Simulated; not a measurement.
# BHSeO at 6 levels of theory: results, times and hardware

BHSeO (SMILES B1O[Se]1) has 4 atoms, and is taken here as neutral and with spin multiplicity 1. A run at the CCSD(T)/def2-TZVPP level (124 basis functions) needed 20 s, on 2 threads of an Arm Neoverse V1. Every run below took under a minute.

Neighbour distances: Se–O 1.97 Å, B–Se 1.93 Å, B–O 1.31 Å, B–H 1.18 Å. Single points, computed with an electronic-structure code. Settings: def2-TZVPP (124 functions). Each one ran with 2 threads of an Arm Neoverse V1.
- PBE-D4: 2.2 s; energy −2501.79628 hartree
- r²SCAN-D4: 3.1 s; energy −2502.20317 hartree
- B3LYP-D4: 2.7 s; energy −2502.31112 hartree
- PBE0-D4: 2.6 s; energy −2501.86735 hartree, HOMO–LUMO gap 4.16 eV
- ωB97M-V: 7.5 s; energy −2502.10206 hartree
- CCSD(T) (11 frozen orbitals): 20 s; energy −2500.63714 hartree, correlation energy −0.63431 hartree

At the same numerical settings on the same kind of machine, r²SCAN-D4 took about 1.4 times as long as PBE-D4, ωB97M-V about 3.4 times and CCSD(T) about 8.8 times.

The CCSD(T) run was launched with `dft run in.yaml --threads 2 --pin off --events-out ev --progress --plain --max-ram 4352MiB`.

Each time is the wall time of a single run on a shared host, where other jobs can slow it. The program was a development build of December 2026, and later builds may differ in speed. Unless noted, its times include a search for a lower state from other starts. Results belong to these settings; their convergence is not shown here.
